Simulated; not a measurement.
# CH6ClSi at 11 levels of theory: results, times and hardware

CH6ClSi (SMILES C[SiH3].[Cl-]) has 9 atoms, and is taken here with a charge of −1 and with spin multiplicity 1. A run at the CCSD(T)/def2-TZVPPD level (238 basis functions) needed 57 s, on 4 threads of an Arm Neoverse V2. Every run below took under a minute.

Neighbour distances: Si–C 1.88 Å, Si–H 1.48 to 1.53 Å, C–H 1.09 Å. No bond of normal length joins Cl and CH6Si, which come within 2.68 Å. Single points, computed with an electronic-structure code. Each one ran with 4 threads of an Arm Neoverse V2.

| Method | Basis | Energy (hartree) | Correlation energy (hartree) | HOMO–LUMO gap (eV) | Wall time | Notes |
| --- | --- | --- | --- | --- | --- | --- |
| PBE-D4 | def2-TZVPPD (238 functions) | −791.12217 | – | – | 1.8 s |  |
| revPBE-D4 | def2-TZVPPD (238 functions) | −791.38443 | – | – | 1.6 s |  |
| B97M-V | def2-TZVPPD (238 functions) | −791.33396 | – | – | 6.5 s |  |
| r²SCAN-D4 | def2-TZVPPD (238 functions) | −791.43908 | – | – | 3.5 s |  |
| HF | STO-3G (29 functions) | −780.99177 | – | – | 0.10 s |  |
| B3LYP-D4 | def2-TZVPPD (238 functions) | −791.58475 | – | – | 2.4 s |  |
| HSE06-D4 | def2-TZVPPD (238 functions) | −791.18089 | – | – | 2.1 s |  |
| PBE0-D4 | def2-TZVPPD (238 functions) | −791.19911 | – | 5.44 | 2.3 s |  |
| B2PLYP | def2-TZVPPD (238 functions) | −791.22927 | – | – | 4.4 s | 11 frozen orbitals |
| MP2 | def2-QZVPPD (416 functions) | −790.48690 | −0.57391 | – | 14 s | 11 frozen orbitals |
| CCSD(T) | def2-TZVPPD (238 functions) | −790.49822 | −0.60834 | – | 57 s | 11 frozen orbitals |

With matching settings and hardware, PBE0-D4/def2-TZVPPD took about 1.3 times as long as PBE-D4/def2-TZVPPD, B2PLYP/def2-TZVPPD about 2.5 times and CCSD(T)/def2-TZVPPD about 32 times. No ratio to PBE-D4/def2-TZVPPD is drawn for MP2/def2-QZVPPD, since the runs differ in settings.

The CCSD(T)/def2-TZVPPD run was launched with `dft run in.yaml --threads 4 --pin off --events-out ev --progress --plain --max-ram 9574MiB`.

Times are wall-clock times, each measured once on a host shared with other jobs, which makes it rough. The times of the program are those of a development build of December 2026. Unless noted, its times include a search for a lower state from other starts. The results hold for the settings shown, and need not be converged.
